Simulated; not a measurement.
# What PBE and B3LYP cost for C2H12ClNSi4

C2H12ClNSi4 has 20 atoms, and is taken here as neutral and with spin multiplicity 1. A geometry optimisation at the B3LYP/def2-SVP level (192 basis functions) took 1.8 min, on 4 threads of an Intel Xeon Platinum 8259CL (Cascade Lake).

Neighbour distances at the start include: Si–Cl 2.09 Å, Si–Si 2.23 Å, C–N 1.16 Å, C–C 1.46 Å. No bond of normal length joins Si4H9Cl and C2H3N, which come within 2.21 Å. Geometry optimisations, run with an electronic-structure code. Settings: def2-SVP (192 functions). Each run used 4 threads of an Intel Xeon Platinum 8259CL (Cascade Lake).
- PBE: 44 s; energy −1754.78498 hartree, dipole 6.99 D
- B3LYP: 1.8 min; energy −1755.86257 hartree, dipole 6.89 D

No cost ratio is given, because of possibly different numbers of steps.

The B3LYP run was launched with `dft run input.yaml --threads 4 --pin off --max-ram 10240MiB --backend cpu --events-out ev --progress --plain --runs-dir out`.

Each time is the wall time of a single run on a shared host, where other jobs can slow it. The times of the program are those of a development build of December 2026. Unless noted, its times include a search for a lower state from other starts. The results hold for the settings shown, and need not be converged.
